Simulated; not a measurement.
# GeSiHCl: results and run times by method

GeSiHCl has 4 atoms, and is taken here as neutral and with spin multiplicity 5, which need not be its ground state. A run at the CCSD(T)/cc-pVDZ level (68 basis functions) finished in 14 s, on 1 thread of an AMD EPYC 7R13 (Zen 3).

Neighbour distances: Ge–Si 2.37 Å, Si–Cl 2.07 Å, Ge–H 1.59 Å. Single points, computed with an electronic-structure code. Settings: cc-pVDZ (68 functions); unrestricted. Each one ran with 1 thread of an AMD EPYC 7R13 (Zen 3).

| Method | Energy (hartree) | Correlation energy (hartree) | Dipole (D) | Wall time | Notes |
| --- | --- | --- | --- | --- | --- |
| PBE | −2826.46977 | – | – | 6.0 s |  |
| r²SCAN | −2827.05877 | – | 1.62 | 7.5 s | also forces |
| HF | −2824.25633 | – | – | 1.7 s |  |
| B3LYP | −2827.19108 | – | – | 3.0 s |  |
| BHLYP | −2827.09759 | – | – | 3.3 s |  |
| ωB97M-V | −2826.95481 | – | 1.84 | 15 s | also forces |
| B2PLYP | −2826.42386 | – | – | 3.7 s | 24 frozen orbitals |
| RPA@PBE | −2824.67880 | −0.46634 | – | 8.5 s | 24 frozen orbitals |
| CCSD(T) | −2824.54945 | −0.29311 | – | 14 s | 24 frozen orbitals; also forces |

No ratio to PBE is drawn for the higher levels, because of different settings or searches for a lower state.

The CCSD(T) run was launched with `dft run in.yaml --threads 1 --pin off --events-out ev --progress --plain --max-ram 4096MiB --backend cpu`.

Times are wall-clock times, each measured once on a shared host, where other jobs can slow it. The times of the program are those of a development build of December 2026. Unless noted, its times include a search for a lower state from other starts. Results belong to these settings; their convergence is not shown here.
